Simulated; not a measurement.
# Timings for C6H5NOSi: HF and r²SCAN

C6H5NOSi (SMILES C#CC1=C(C#N)C1O[SiH3]) has 14 atoms, and is taken here as neutral and with spin multiplicity 1. A run at the r²SCAN-D4/def2-SVP level (155 basis functions) needed 2.0 s, on 4 threads of an Arm Neoverse V2. Every run below took under ten seconds.

Neighbour distances include: Si–O 1.63 Å, C–O 1.38 Å, C–N 1.15 Å, C–C 1.21 to 1.50 Å. Single points, computed with an electronic-structure code. Each one ran with 4 threads of an Arm Neoverse V2.

| Method | Basis | Energy (hartree) | Wall time | Notes |
| --- | --- | --- | --- | --- |
| r²SCAN-D4 | def2-SVP (155 functions) | −650.36263 | 2.0 s | no search from other starts |
| HF | STO-3G (54 functions) | −640.31390 | 0.22 s |  |

No ratio is drawn from the two times, since the runs differ in settings.

The r²SCAN-D4/def2-SVP run was launched with `dft run input.yaml --threads 4 --pin off --max-ram 7830MiB --events-out events.jsonl --progress --plain --runs-dir runs`.

Each time is the wall time of a single run on a shared host, where other jobs can slow it. The program was a development build of December 2026, and later builds may differ in speed. Unless noted, its times include a search for a lower state from other starts. Results belong to these settings; their convergence is not shown here.
